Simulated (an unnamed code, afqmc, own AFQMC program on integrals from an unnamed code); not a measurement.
Timings for SiH3: PBE and more

SiH3 has 4 atoms, and is taken here as neutral and with spin multiplicity 2.

Neighbour distances: Si–H 1.53 to 1.58 Å. No bond of normal length joins H and SiH2, which come within 0.94 Å. The geometry need not be a minimum. Single points, computed with the unnamed code.

Method          Basis                       Energy (hartree)  Correlation energy (hartree)  Wall time  Hardware                                           Notes
PBE             cc-pVDZ (33 functions)      −290.97104        –                             3.9 s      1 thread, AMD EPYC 7R13 (Zen 3)                    unrestricted
r²SCAN          cc-pVDZ (33 functions)      −291.09400        –                             4.9 s      1 thread, AMD EPYC 7R13 (Zen 3)                    unrestricted
HF              cc-pVDZ (33 functions)      −290.50804        –                             0.68 s     1 thread, AMD EPYC 7R13 (Zen 3)                    unrestricted
B3LYP           cc-pVDZ (33 functions)      −291.15049        –                             3.5 s      1 thread, AMD EPYC 7R13 (Zen 3)                    unrestricted
PBE0            cc-pVDZ (33 functions)      −290.99675        –                             1.6 s      1 thread, AMD EPYC 7R13 (Zen 3)                    unrestricted
ωB97M-V         cc-pVDZ (33 functions)      −291.08048        –                             6.5 s      1 thread, AMD EPYC 7R13 (Zen 3)                    unrestricted
B2PLYP          cc-pVDZ (33 functions)      −290.98681        –                             3.8 s      1 thread, AMD EPYC 7R13 (Zen 3)                    5 frozen orbitals; unrestricted
MP2             def2-SVPD (48 functions)    −290.53355        −0.12537                      1.6 s      1 thread, Intel Xeon Platinum 8375C (Ice Lake)     no frozen orbitals; restricted open-shell; also forces
RPA@PBE         cc-pVDZ (33 functions)      −290.73034        −0.23767                      6.5 s      1 thread, AMD EPYC 7R13 (Zen 3)                    5 frozen orbitals; unrestricted
SC-NEVPT2(3,3)  cc-pVDZ (33 functions)      −290.61334        –                             0.56 s     1 thread, AMD EPYC 7R13 (Zen 3)                    frozen core; restricted open-shell
CCSD(T)         cc-pVDZ (33 functions)      −290.64667        −0.14122                      5.5 s      1 thread, AMD EPYC 7R13 (Zen 3)                    5 frozen orbitals; unrestricted
CCSD(T)         def2-QZVPP (160 functions)  −290.69412        −0.17077                      33 s       1 × NVIDIA H100 + 1 thread, AMD EPYC 7R13 (Zen 3)  5 frozen orbitals; unrestricted
CCSDT           6-31G (19 functions)        −290.54833        −0.08782                      4.5 s      1 thread, Arm Neoverse V1                          no frozen orbitals; restricted open-shell; density fitting
CCSDT(Q)        cc-pVDZ (33 functions)      −290.64797        −0.14252                      15 s       1 thread, AMD EPYC 7R13 (Zen 3)                    5 frozen orbitals; unrestricted
CCSDTQ          6-31G (19 functions)        −290.54483        −0.07931                      15 s       1 thread, Intel Xeon Platinum 8375C (Ice Lake)     5 frozen orbitals; unrestricted
full CI         6-31G (19 functions)        −290.54483        –                             1.3 s      1 thread, Intel Xeon Platinum 8375C (Ice Lake)     5 frozen orbitals; restricted open-shell

No ratio to PBE/cc-pVDZ is drawn for the higher levels, because of different hardware or settings or searches for a lower state. Some correlated runs don't start from the lowest Hartree–Fock determinant. ⟨S²⟩ of the unrestricted determinant reaches 1.10, against 0.75 for a pure spin state. CCSDT(Q)/cc-pVDZ lies 1.30 millihartree below CCSD(T)/cc-pVDZ. The T1 diagnostic reaches 0.082, so coupled cluster is less dependable here than usual. A busy host probably lengthened several of these runs.

The geometry is the same as above. Single point, run with afqmc (an in-house AFQMC program). Settings: cc-pVTZ (76 functions); unrestricted; 7 correlated electrons; integrals made beforehand; AFQMC/CISD (phaseless, with the CISD trial state; statistical error 0.16 millihartree). Result: energy −290.68385 hartree.

The AFQMC/CISD/cc-pVTZ run was launched with:
    afqmc ham --method phaseless --trial cisd --walkers 3300 --populations 20 --least-time 60 --time-step 0.005 --steps-per-block 50 --equilibration-blocks 28 --max-blocks 4000 --target-error 0.00016 --factor-cut 1e-05 --start spin_pure --seed 8241 --release-times 0.24,0.51,0.99,1.62,2.4 --release-step 0.03 --release-every 3 --taylor-order 6

Times are wall-clock times, each measured once on a shared host, where other jobs can slow it. Other jobs may have used the GPU too. The unnamed code was a development build of December 2026, and later builds may differ in speed. Unless noted, its times include a search for a lower state from other starts. The results hold for the settings shown, and need not be converged.
